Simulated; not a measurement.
# CH4AlBSi: results and run times by method

CH4AlBSi has 8 atoms, and is taken here as neutral and with spin multiplicity 1. A run at the CCSD(T)/def2-TZVPP level (202 basis functions) needed 59 s, on 2 threads of an Arm Neoverse V1.

Neighbour distances include: Al–Si 2.49 Å, Si–C 1.78 Å, B–Si 1.96 Å, Al–C 2.26 Å. Single points, run with an electronic-structure code. Settings: def2-TZVPP (202 functions). Hardware for each run: 2 threads of an Arm Neoverse V1.
- PBE-D4: 3.0 s; energy −596.83870 hartree
- r²SCAN-D4: 7.0 s; energy −597.11122 hartree
- B3LYP-D4: 3.7 s; energy −597.27218 hartree
- PBE0-D4: 3.9 s; energy −596.89209 hartree, HOMO–LUMO gap 3.52 eV
- ωB97M-V: 13 s; energy −597.13579 hartree
- CCSD(T) (12 frozen orbitals): 59 s; energy −596.16248 hartree, correlation energy −0.51793 hartree

At the same numerical settings on the same kind of machine, r²SCAN-D4 took about 2.4 times as long as PBE-D4, ωB97M-V about 4.4 times and CCSD(T) about 20 times.

The CCSD(T) run was launched with `dft run in.yaml --threads 2 --pin off --events-out ev --progress --plain --max-ram 4352MiB`.

Each time is the wall time of a single run on a host shared with other jobs, which makes it rough. The times of the program are those of a development build of December 2026. Unless noted, its times include a search for a lower state from other starts. The results hold for the settings shown, and need not be converged.
